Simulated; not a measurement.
# What LDA and r²SCAN cost for Ir6O14

The system is a slab of composition Ir6O14. A run at the r²SCAN level (20 atoms, 11×6×1 k mesh) finished in 90 s, on 2 threads of an Intel Xeon 6975P-C (Granite Rapids).

Cell: 20 atoms, edges of 3.154, 6.324 and 25.229 Å, angles of 90°. Single points with forces, stress and fields on a grid, computed with an electronic-structure code. Settings: an 11×6×1 k mesh; no spin polarisation. Each run used 2 threads of an Intel Xeon 6975P-C (Granite Rapids).
- LDA (plane waves to 420 eV with PAW): 54 s; no gap, largest force 5.657 eV/Å
- PBEsol (plane waves to 420 eV with PAW): 57 s; no gap, largest force 5.705 eV/Å
- r²SCAN (plane waves to 500 eV with PAW): 90 s; no gap, largest force 6.087 eV/Å

No ratio to LDA is drawn for r²SCAN, since the runs differ in settings. The forces show that the atoms are well away from equilibrium.

The r²SCAN run was launched with `dft run input.yaml --threads 2 --pin off --max-ram 5120MiB --backend cpu --events-out ev --progress --plain --runs-dir out`.

Times are wall-clock times, each measured once on a host shared with other jobs, which makes it rough. The times of the program are those of a development build of December 2026. The results hold for the settings shown, and need not be converged.
